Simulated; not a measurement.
# What PBE and r²SCAN cost for NaLaO2

The system is a crystal of composition NaLaO2. A run at the r²SCAN level (8 atoms, 8×6×4 k mesh) finished in 30 s, on 2 threads of an Arm Neoverse V1. Every run below took under a minute.

Cell: 8 atoms, space group Pmmn, edges of 3.688, 4.735 and 7.361 Å, angles of 90°, 16.07 Å³ per atom. Single points with forces, stress and bands on a path, run with an electronic-structure code. Settings: an 8×6×4 k mesh; no spin polarisation. Hardware for each run: 2 threads of an Arm Neoverse V1.

| Method | Basis | Gap (eV) | Pressure (GPa) | Largest force (eV/Å) | Wall time |
| --- | --- | --- | --- | --- | --- |
| PBE | PAW, 420 eV | 3.62 | 1.5 | 0.055 | 12 s |
| r²SCAN | PAW, 500 eV | 4.21 | 0.0 | 0.005 | 30 s |

No ratio is drawn from the two times, since the runs differ in settings.

The r²SCAN run was launched with `dft run input.yaml --threads 2 --pin off --max-ram 3686MiB --backend cpu --events-out ev --progress --plain --runs-dir out`.

Times are wall-clock times, each measured once on a host shared with other jobs, which makes it rough. The program was a development build of December 2026, and later builds may differ in speed. Gaps are read on the k mesh, which can miss the band edges. The results hold for the settings shown, and need not be converged.
